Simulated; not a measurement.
# SiNH3OF: results and run times by method

SiNH3OF (SMILES N[SiH]([O])F) has 7 atoms, and is taken here as neutral and with spin multiplicity 2. A run at the CCSD(T)/def2-TZVPP level (177 basis functions) needed 13 s, on one NVIDIA H100 GPU and 2 threads of an AMD EPYC 7R13 (Zen 3). Every run below took under a minute.

Neighbour distances include: Si–F 1.59 Å, Si–O 1.62 Å, Si–N 1.71 Å, Si–H 1.47 Å. Single points, run with an electronic-structure code. Settings: unrestricted.

| Method | Basis | Energy (hartree) | Correlation energy (hartree) | Dipole (D) | Wall time | Hardware | Notes |
| --- | --- | --- | --- | --- | --- | --- | --- |
| BLYP-D4 | def2-TZVPP (177 functions) | −521.27983 | – | – | 5.5 s | 2 threads, AMD EPYC 7R13 (Zen 3) |  |
| revPBE-D4 | def2-TZVPP (177 functions) | −521.17494 | – | – | 7.5 s | 2 threads, AMD EPYC 7R13 (Zen 3) |  |
| B97M-V | def2-TZVPP (177 functions) | −521.15928 | – | – | 22 s | 2 threads, AMD EPYC 7R13 (Zen 3) |  |
| r²SCAN-D4 | def2-TZVPP (177 functions) | −521.17310 | – | 3.08 | 10 s | 2 threads, AMD EPYC 7R13 (Zen 3) | also forces |
| HSE06-D4 | def2-TZVPP (177 functions) | −520.92307 | – | – | 9.5 s | 2 threads, AMD EPYC 7R13 (Zen 3) |  |
| PBE0-D4 | def2-TZVPP (177 functions) | −520.93978 | – | – | 11 s | 2 threads, AMD EPYC 7R13 (Zen 3) |  |
| ωB97X-V | def2-TZVPP (177 functions) | −521.17058 | – | – | 32 s | 2 threads, AMD EPYC 7R13 (Zen 3) |  |
| PBE-QIDH | def2-TZVPP (177 functions) | −520.81965 | – | – | 15 s | 2 threads, AMD EPYC 7R13 (Zen 3) | 8 frozen orbitals |
| CCSD(T) | def2-SVP (75 functions) | −519.86740 | −0.63436 | – | 19 s | 2 threads, AMD EPYC 7R13 (Zen 3) | 8 frozen orbitals |
| CCSD(T) | def2-TZVPP (177 functions) | −520.46937 | −0.82186 | – | 13 s | 1 × NVIDIA H100 + 2 threads, AMD EPYC 7R13 (Zen 3) | 8 frozen orbitals |

No ratio to BLYP-D4/def2-TZVPP is drawn for the higher levels, because of different hardware or settings or searches for a lower state. A busy host probably lengthened the runs of revPBE-D4/def2-TZVPP and CCSD(T)/def2-TZVPP.

The CCSD(T)/def2-TZVPP run was launched with `dft run in.yaml --threads 2 --pin off --events-out ev --progress --plain --max-ram 32768MiB --backend cuda --devices 0, --max-vram 18GiB`.

Each time is the wall time of a single run on a host shared with other jobs, which makes it rough. Other jobs may have used the GPU too. The program was a development build of December 2026, and later builds may differ in speed. Unless noted, its times include a search for a lower state from other starts. The results hold for the settings shown, and need not be converged.
